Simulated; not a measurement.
# The cost of calculations on Ga15PO24

The system is a supercell of composition Ga15PO24 with a charge of +1 per cell. A run at the HSE06 level (40 atoms, 1×1×1 shifted k mesh) finished in 94 s, on 8 threads of an Intel Xeon Platinum 8488C (Sapphire Rapids), building on an earlier run. Every run below took under five minutes.

Cell: 40 atoms, edges of 5.399, 10.798 and 10.798 Å, angles of 55.9°, 10.06 Å³ per atom. Single points with forces, computed with an electronic-structure code. Settings: a 1×1×1 shifted k mesh; spin-polarised; total moment held. Each run used 8 threads of an Intel Xeon Platinum 8488C (Sapphire Rapids).

| Method | Basis | Gap (eV) | Largest force (eV/Å) | Net moment (μB) | Wall time | Notes |
| --- | --- | --- | --- | --- | --- | --- |
| PBE | PAW (an earlier set), 550 eV | 0.07 | 0.023 | 1.00 | 9.8 s |  |
| r²SCAN | PAW (an earlier set), 500 eV | 0.11 | 0.188 | 1.00 | 13 s |  |
| HSE06 | PAW (an earlier set), 420 eV | 0.53 | 0.420 | 1.00 | 94 s | started from an earlier run; also populations, field gradients and analysis of states |

No ratio to PBE is drawn for r²SCAN or HSE06, since the runs differ in settings. At one k point in this cell, the results of HSE06 may be off.

The HSE06 run was launched with `dft run input.yaml --threads 8 --pin off --max-ram 19783MiB --backend cpu --events-out ev --progress --plain --runs-dir out`.

Times are wall-clock times, each measured once on a shared host, where other jobs can slow it. The program was a development build of December 2026, and later builds may differ in speed. With spin, its times can include a search for a lower state. Gaps lie between the cell's highest filled and lowest empty level on the k mesh. The 1×1×1 mesh is coarse, and a denser one would cost more. The results hold for the settings shown, and need not be converged.
